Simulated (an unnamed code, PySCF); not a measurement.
# The cost of calculations on C2H7NOSi

C2H7NOSi (SMILES C[SiH2]NC=O) has 12 atoms, and is taken here as neutral and with spin multiplicity 1. A run at the CAM-B3LYP/cc-pVQZ level (489 basis functions) took 6.9 s in the unnamed code, on 4 threads of an Arm Neoverse V2.

Neighbour distances include: Si–N 1.77 Å, Si–C 1.89 Å, C–O 1.21 Å, C–N 1.34 Å. Single point, run with PySCF 2.14.0. Settings: aug-cc-pVDZ (182 functions), G₀W₀@BLYP. Result: HOMO–LUMO gap 9.56 eV.

The GW gap is that between quasiparticle levels.

The geometry is the same as above. Single point, computed with the unnamed code. Settings: cc-pVQZ (489 functions). CAM-B3LYP took 6.9 s on 4 threads of an Arm Neoverse V2. Result: energy −499.96455 hartree, HOMO–LUMO gap 10.30 eV.

The CAM-B3LYP/cc-pVQZ run was launched with `dft run input.yaml --threads 4 --pin off --max-ram 10800MiB --backend cpu --events-out ev --progress --plain --runs-dir out`.

Each time is the wall time of a single run on a host shared with other jobs, which makes it rough. The times of the unnamed code are those of a development build of December 2026. Unless noted, its times include a search for a lower state from other starts. The results hold for the settings shown, and need not be converged.
